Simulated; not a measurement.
# The cost of calculations on C3H12BFN2

C3H12BFN2 (SMILES CCN(C)[BH-]([NH3+])F) has 19 atoms, and is taken here as neutral and with spin multiplicity 1. A run at the CCSD(T)/def2-SVP level (158 basis functions) took 61 s, on 4 threads of an Arm Neoverse V1. Every run below took under five minutes.

Neighbour distances include: B–F 1.39 Å, C–N 1.44 Å, C–C 1.53 Å, B–N 1.46 to 1.78 Å. Single points, run with an electronic-structure code. Hardware for each run: 4 threads of an Arm Neoverse V1.

| Method | Basis | Energy (hartree) | Correlation energy (hartree) | Wall time | Notes |
| --- | --- | --- | --- | --- | --- |
| MP2 | def2-TZVPP (385 functions) | −355.17625 | −1.33666 | 12 s | 7 frozen orbitals |
| CCSD(T) | def2-SVP (158 functions) | −354.60862 | −1.17408 | 61 s | 7 frozen orbitals |

No ratio is drawn from the two times, since the runs differ in settings.

The CCSD(T)/def2-SVP run was launched with `dft run input.yaml --threads 4 --pin off --max-ram 7830MiB --events-out events.jsonl --progress --plain --runs-dir runs`.

Times are wall-clock times, each measured once on a host shared with other jobs, which makes it rough. The program was a development build of December 2026, and later builds may differ in speed. Unless noted, its times include a search for a lower state from other starts. The results hold for the settings shown, and need not be converged.
